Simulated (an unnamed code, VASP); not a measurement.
# Timings for Li32O15: PBE and HSE06

The system is a supercell of composition Li32O15 with a charge of +1 per cell. A run at the HSE06 level (47 atoms, 1×1×1 k mesh) needed 5.0 min in VASP, on one NVIDIA H100 GPU and 1 MPI rank on an AMD EPYC 7R13 (Zen 3).

Cell: 47 atoms, edges of 8.013 Å, angles of 109.5°, 8.43 Å³ per atom. Single point with forces, stress, populations and field gradients, run with VASP 6.6.1. Settings: plane waves to 520 eV with PAW (Li_sv, O); a 1×1×1 k mesh; spin-polarised; total moment held. HSE06 (PRECFOCK = Fast) took 5.0 min on one NVIDIA H100 GPU and 1 MPI rank on an AMD EPYC 7R13 (Zen 3). Result: largest force 0.039 eV/Å, net moment 1.00 μB.

The time of HSE06 includes a first step with PBE, which took 51 s.

Starting cell: 47 atoms, edges of 8.013 Å, angles of 109.5°, 8.43 Å³ per atom. Its atoms' positions may differ from those above. Relaxation of the atoms, run with the unnamed code. Further output: populations and fields on a grid. Settings: plane waves to 420 eV with PAW; a 2×2×2 shifted k mesh; spin-polarised; PBE. Result: gap 1.47 eV, net moment 1.00 μB.

Each step of the HSE06 run was launched with `mpirun -np 1 vasp_std > vasp.out`.

Each time is the wall time of a single run on a host shared with other jobs, which makes it rough. Gaps lie between the cell's highest filled and lowest empty level on the k mesh. The 1×1×1 mesh is coarse, and a denser one would cost more. Results belong to these settings; their convergence is not shown here.
